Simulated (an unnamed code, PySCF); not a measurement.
C3H12BPSi at 4 levels of theory: results, times and hardware

C3H12BPSi (SMILES CCCBP[SiH3]) has 18 atoms, and is taken here as neutral and with spin multiplicity 1. A run at the CCSD(T)/def2-SVP level (152 basis functions) needed 26 s in the unnamed code, on 4 threads of an Arm Neoverse V1.

Neighbour distances include: Si–P 2.25 Å, B–P 1.88 Å, C–C 1.53 to 1.54 Å, B–C 1.57 Å. Single points, run with the unnamed code. Each run used 4 threads of an Arm Neoverse V1.

Method   Basis                       Energy (hartree)  Correlation energy (hartree)  Wall time  Notes
MP2      def2-TZVPP (376 functions)  −775.93437        −0.91521                      11 s       14 frozen orbitals
CCSD(T)  def2-SVP (152 functions)    −775.50832        −0.86279                      26 s       14 frozen orbitals

No cost ratio is given, since the runs differ in settings.

Another geometry was used too. Neighbour distances include: Si–P 2.25 Å, B–P 1.88 Å, C–C 1.52 to 1.53 Å, B–C 1.57 Å. TDDFT calculation with polarisability, run with PySCF 2.14.0 (with in-house routines). Settings: def2-SVPD (224 functions); density fitting; continuum solvent, tetrahydrofuran; CAM-B3LYP (6 singlets). Result: lowest singlet excitation 4.88 eV, HOMO–LUMO gap 8.23 eV.

Another geometry was used too. Neighbour distances include: Si–P 2.22 Å, B–P 1.85 Å, C–C 1.52 to 1.53 Å, B–C 1.58 Å. Single point, run with the unnamed code. Settings: def2-SVP (152 functions); no search from other starts. r²SCAN-D4 took 2.1 s on 4 threads of an Arm Neoverse V1. Result: energy −776.77929 hartree.

The CCSD(T)/def2-SVP run was launched with:
    dft run input.yaml --threads 4 --pin off --max-ram 7830MiB --events-out events.jsonl --progress --plain --runs-dir runs

Times are wall-clock times, each measured once on a host shared with other jobs, which makes it rough. The unnamed code was a development build of December 2026, and later builds may differ in speed. Unless noted, its times include a search for a lower state from other starts. The results hold for the settings shown, and need not be converged.
